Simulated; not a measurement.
# C6H10O: results and run times by method

C6H10O (SMILES COC=C1CCC1) has 17 atoms, and is taken here as neutral and with spin multiplicity 1. A run at the CCSD(T)/def2-SVP level (148 basis functions) finished in 31 s, on 4 threads of an Arm Neoverse V1. Every run below took under a minute.

Neighbour distances: C–O 1.35 to 1.40 Å, C–C 1.34 to 1.55 Å, C–H 1.09 to 1.10 Å. Single points, computed with an electronic-structure code. Hardware for each run: 4 threads of an Arm Neoverse V1.
- MP2 (def2-TZVPP, 357 functions; 7 frozen orbitals): 9.0 s; energy −309.17138 hartree, correlation energy −1.23633 hartree
- CCSD(T) (def2-SVP, 148 functions; 7 frozen orbitals): 31 s; energy −308.70259 hartree, correlation energy −1.11079 hartree

No ratio is drawn from the two times, since the runs differ in settings.

Another geometry was used too. Neighbour distances: C–O 1.37 to 1.40 Å, C–C 1.32 to 1.54 Å, C–H 1.09 to 1.10 Å. Single point, computed with an electronic-structure code. Settings: def2-SVP (148 functions); no search from other starts. r²SCAN-D4 took 1.8 s on 4 threads of an Arm Neoverse V1. Result: energy −309.39790 hartree.

The CCSD(T)/def2-SVP run was launched with `dft run input.yaml --threads 4 --pin off --max-ram 7830MiB --events-out events.jsonl --progress --plain --runs-dir runs`.

Each time is the wall time of a single run on a shared host, where other jobs can slow it. The times of the program are those of a development build of December 2026. Unless noted, its times include a search for a lower state from other starts. The results hold for the settings shown, and need not be converged.
